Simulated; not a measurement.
# C5H8N2: results and run times by method

C5H8N2 (SMILES Cc1cc(N)c[nH]1) has 15 atoms, and is taken here as neutral and with spin multiplicity 1. A run at the CCSD(T)/def2-SVP level (138 basis functions) needed 65 s, on 2 threads of an Intel Xeon at 2.5 GHz (Skylake/Cascade Lake).

Neighbour distances: C–N 1.36 to 1.40 Å, C–C 1.38 to 1.49 Å, N–H 1.01 Å, C–H 1.09 to 1.10 Å. Single points, run with an electronic-structure code. Hardware for each run: 2 threads of an Intel Xeon at 2.5 GHz (Skylake/Cascade Lake).

| Method | Basis | Energy (hartree) | Correlation energy (hartree) | Wall time | Notes |
| --- | --- | --- | --- | --- | --- |
| MP2 | def2-TZVPP (329 functions) | −304.22249 | −1.23056 | 34 s | 7 frozen orbitals |
| CCSD(T) | def2-SVP (138 functions) | −303.74879 | −1.09298 | 65 s | 7 frozen orbitals |

No ratio is drawn from the two times, since the runs differ in settings.

Another geometry was used too. Neighbour distances: C–N 1.36 to 1.40 Å, C–C 1.37 to 1.49 Å, N–H 1.01 Å, C–H 1.07 to 1.09 Å. Single point, computed with an electronic-structure code. Settings: def2-SVP (138 functions); no search from other starts. r²SCAN-D4 took 5.7 s on 2 threads of an Intel Xeon at 2.5 GHz (Skylake/Cascade Lake). Result: energy −304.44282 hartree, HOMO–LUMO gap 4.78 eV.

The CCSD(T)/def2-SVP run was launched with `dft run input.yaml --threads 2 --pin off --max-ram 5220MiB --events-out events.jsonl --progress --plain --runs-dir runs`.

Each time is the wall time of a single run on a host shared with other jobs, which makes it rough. The times of the program are those of a development build of December 2026. Unless noted, its times include a search for a lower state from other starts. The results hold for the settings shown, and need not be converged.
